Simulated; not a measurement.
# GaAlPH at 11 levels of theory: results, times and hardware

GaAlPH has 4 atoms, and is taken here as neutral and with spin multiplicity 3, which need not be its ground state. A run at the CCSDT(Q)/cc-pVDZ level (68 basis functions) needed 2.4 min, on 1 thread of an Arm Neoverse V1.

Neighbour distances: Ga–P 2.37 Å, Al–P 2.11 Å, Al–H 1.58 Å. Single points, computed with an electronic-structure code. Settings: cc-pVDZ (68 functions). Each run used 1 thread of an Arm Neoverse V1.

| Method | Energy (hartree) | Correlation energy (hartree) | Dipole (D) | Wall time | Notes |
| --- | --- | --- | --- | --- | --- |
| PBE | −2508.55357 | – | – | 18 s | unrestricted |
| r²SCAN | −2509.06907 | – | 1.05 | 55 s | unrestricted; also forces |
| HF | −2506.39663 | – | – | 9.5 s | unrestricted |
| B3LYP | −2509.22149 | – | – | 17 s | unrestricted |
| PBE0 | −2508.64045 | – | 1.06 | 9.0 s | unrestricted; also forces |
| r²SCAN0 | −2509.03360 | – | – | 19 s | unrestricted |
| PBE-QIDH | −2508.04347 | – | – | 9.0 s | 24 frozen orbitals; unrestricted |
| RPA@PBE | −2506.75270 | −0.39587 | – | 29 s | 24 frozen orbitals; unrestricted |
| SC-NEVPT2(10,10) | −2506.59955 | – | – | 74 s | frozen core; restricted open-shell |
| CCSD(T) | −2506.64602 | −0.25541 | – | 17 s | 24 frozen orbitals; restricted open-shell |
| CCSDT(Q) | −2506.64970 | −0.25306 | – | 2.4 min | 24 frozen orbitals; unrestricted |

No ratio to PBE is drawn for the higher levels, because of different settings or searches for a lower state. The T1 diagnostic reaches 0.055, so coupled cluster is less dependable here than usual.

The CCSDT(Q) run was launched with `dft run in.yaml --threads 1 --pin off --events-out ev --progress --plain --max-ram 2393MiB`.

Times are wall-clock times, each measured once on a host shared with other jobs, which makes it rough. The program was a development build of December 2026, and later builds may differ in speed. Unless noted, its times include a search for a lower state from other starts. Results belong to these settings; their convergence is not shown here.
